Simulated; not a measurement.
# The cost of calculations on LaBrCl

The system is a slab of composition LaBrCl. A run at the r²SCAN level (3 atoms, 9×9×1 k mesh) finished in 20 s, on 4 threads of an Intel Xeon Platinum 8581C (Emerald Rapids). Every run below took under five minutes.

Cell: 3 atoms, edges of 4.040, 4.040 and 32.000 Å, angles of 90°, 90° and 120°. Single points with forces, stress, bands on a path and populations, run with an electronic-structure code. Settings: a 9×9×1 k mesh; spin-polarised.

| Method | Basis | Gap (eV) | Largest force (eV/Å) | Net moment (μB) | Wall time | Hardware | Notes |
| --- | --- | --- | --- | --- | --- | --- | --- |
| PBE-D3(BJ) | PAW, 420 eV | 0.65 | 0.003 | 1.00 | 64 s | 4 threads, Arm Neoverse N1 | also DOS, Bader charges and fields on a grid |
| r²SCAN | PAW, 500 eV | 0.99 | 0.078 | 1.00 | 20 s | 4 threads, Intel Xeon Platinum 8581C (Emerald Rapids) |  |

No cost ratio is given, since the runs differ in hardware and settings.

The r²SCAN run was launched with `dft run input.yaml --threads 4 --pin off --max-ram 10240MiB --backend cpu --events-out ev --progress --plain --runs-dir out`.

Times are wall-clock times, each measured once on a host shared with other jobs, which makes it rough. The program was a development build of December 2026, and later builds may differ in speed. With spin, its times can include a search for a lower state. Gaps lie between the cell's highest filled and lowest empty level on the k mesh. Some runs may not have reached the lowest state. Results belong to these settings; their convergence is not shown here.
